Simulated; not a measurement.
# The cost of calculations on Au3Cd

The system is a crystal of composition Au3Cd. A run at the r²SCAN level (4 atoms, 10×10×10 k mesh) took 2.2 min, on 1 thread of an Intel Xeon Platinum 8259CL (Cascade Lake). Every run below took under five minutes.

Cell: 4 atoms, space group Pm-3m, edges of 4.200, 4.200 and 4.204 Å, angles of 90°, 18.54 Å³ per atom. Single points with forces and stress, run with an electronic-structure code. Settings: no spin polarisation.
- LDA (plane waves to 420 eV with PAW; 10×10×10 mesh; also bands on a path, DOS, Bader charges, populations and fields on a grid): 77 s on 1 thread of an Intel Xeon Platinum 8259CL (Cascade Lake); no gap, pressure −11.2 GPa
- PBE (plane waves to 420 eV with PAW; 8×8×8 mesh): 2.5 s on 4 threads of an Arm Neoverse V2; no gap, pressure −0.2 GPa
- r²SCAN (plane waves to 500 eV with PAW; 10×10×10 mesh; also bands on a path, DOS, Bader charges, populations and fields on a grid): 2.2 min on 1 thread of an Intel Xeon Platinum 8259CL (Cascade Lake); no gap, pressure −3.4 GPa

No ratio to PBE is drawn for r²SCAN, since the runs differ in hardware and settings.

Starting cell: 4 atoms, space group Pm-3m, edges of 4.071 Å, angles of 90°, 16.87 Å³ per atom. Relaxation of cell and atoms, computed with an electronic-structure code. Settings: plane waves to 500 eV with PAW; a 6×6×6 k mesh; no spin polarisation. r²SCAN took 23 s on 1 thread of a virtual AMD Turin (Zen 5). Result: relaxed volume 18.03 Å³/atom, no gap.

The r²SCAN (single point) run was launched with `dft run input.yaml --threads 1 --pin off --max-ram 2560MiB --backend cpu --events-out ev --progress --plain --runs-dir out`.

Times are wall-clock times, each measured once on a host shared with other jobs, which makes it rough. The program was a development build of December 2026, and later builds may differ in speed. The results hold for the settings shown, and need not be converged.
